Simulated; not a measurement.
# Timings for Cs3LiBr4: PBEsol and r²SCAN

The system is a crystal of composition Cs3LiBr4. A relaxation of cell and atoms at the r²SCAN+rVV10 level (8 atoms, 4×4×4 k mesh) took 3.8 min, on 4 threads of an Arm Neoverse V2.

Starting cell: 8 atoms, space group Amm2, edges of 7.143, 6.943 and 7.143 Å, angles of 90°, 90.1° and 90°, 44.28 Å³ per atom. Relaxation of cell and atoms, run with an electronic-structure code. Further output: fields on a grid. Settings: plane waves to 500 eV with PAW; a 4×4×4 k mesh; no spin polarisation. r²SCAN+rVV10 took 3.8 min on 4 threads of an Arm Neoverse V2. Result: relaxed volume 44.21 Å³/atom, gap 4.32 eV.

Starting cell: 8 atoms, space group Pm, edges of 7.794, 4.835 and 8.372 Å, angles of 90°, 39.44 Å³ per atom. Relaxation of cell and atoms, computed with an electronic-structure code. Further output: fields on a grid. Settings: plane waves to 420 eV with PAW; a 4×4×4 k mesh; no spin polarisation. PBEsol took 5.2 min on 4 threads of an Arm Neoverse V2. Result: relaxed volume 44.28 Å³/atom, gap 3.90 eV.

The r²SCAN+rVV10 run was launched with `dft run input.yaml --threads 4 --pin off --max-ram 4608MiB --backend cpu --events-out ev --progress --plain --runs-dir out`.

Times are wall-clock times, each measured once on a host shared with other jobs, which makes it rough. The program was a development build of December 2026, and later builds may differ in speed. Gaps are read on the k mesh, which can miss the band edges. Results belong to these settings; their convergence is not shown here.
